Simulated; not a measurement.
# Timings for C2H5CdF: HF and r²SCAN

C2H5CdF has 9 atoms, and is taken here as neutral and with spin multiplicity 3, which need not be its ground state. A run at the r²SCAN-D4/def2-SVP level (98 basis functions) needed 2.9 s, on 2 threads of an Arm Neoverse V2.

Neighbour distances include: Cd–F 1.99 Å, Cd–C 2.26 Å, C–C 1.45 Å, Cd–H 1.63 Å. Single points, run with an electronic-structure code. Settings: unrestricted. Each run used 2 threads of an Arm Neoverse V2.
- r²SCAN-D4 (def2-SVP, 98 functions; no search from other starts; core potential): 2.9 s; energy −346.47456 hartree
- HF (STO-3G, 47 functions): 4.8 s; energy −5587.22265 hartree

No ratio is drawn from the two times, since the runs differ in settings.

The r²SCAN-D4/def2-SVP run was launched with `dft run input.yaml --threads 2 --pin off --max-ram 5220MiB --events-out events.jsonl --progress --plain --runs-dir runs`.

Each time is the wall time of a single run on a shared host, where other jobs can slow it. The times of the program are those of a development build of December 2026. Unless noted, its times include a search for a lower state from other starts. The results hold for the settings shown, and need not be converged.
